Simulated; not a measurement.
# What HF and r²SCAN cost for Si4H6O

Si4H6O (SMILES [SiH3][Si]1=[SiH][SiH2]O1) has 11 atoms, and is taken here as neutral and with spin multiplicity 1. A run at the r²SCAN-D4/def2-SVP level (116 basis functions) needed 1.3 s, on 2 threads of an Intel Xeon 6975P-C (Granite Rapids). Every run below took under ten seconds.

Neighbour distances: Si–Si 2.31 to 2.37 Å, Si–O 1.63 to 1.70 Å, Si–H 1.46 to 1.51 Å. Single points, run with an electronic-structure code. Hardware for each run: 2 threads of an Intel Xeon 6975P-C (Granite Rapids).

| Method | Basis | Energy (hartree) | HOMO–LUMO gap (eV) | Wall time | Notes |
| --- | --- | --- | --- | --- | --- |
| r²SCAN-D4 | def2-SVP (116 functions) | −1236.20473 | 1.72 | 1.3 s | no search from other starts |
| HF | STO-3G (47 functions) | −1219.69141 | – | 0.20 s |  |

No ratio is drawn from the two times, since the runs differ in settings.

The r²SCAN-D4/def2-SVP run was launched with `dft run input.yaml --threads 2 --pin off --max-ram 4350MiB --events-out events.jsonl --progress --plain --runs-dir runs`.

Each time is the wall time of a single run on a shared host, where other jobs can slow it. The program was a development build of December 2026, and later builds may differ in speed. Unless noted, its times include a search for a lower state from other starts. The results hold for the settings shown, and need not be converged.
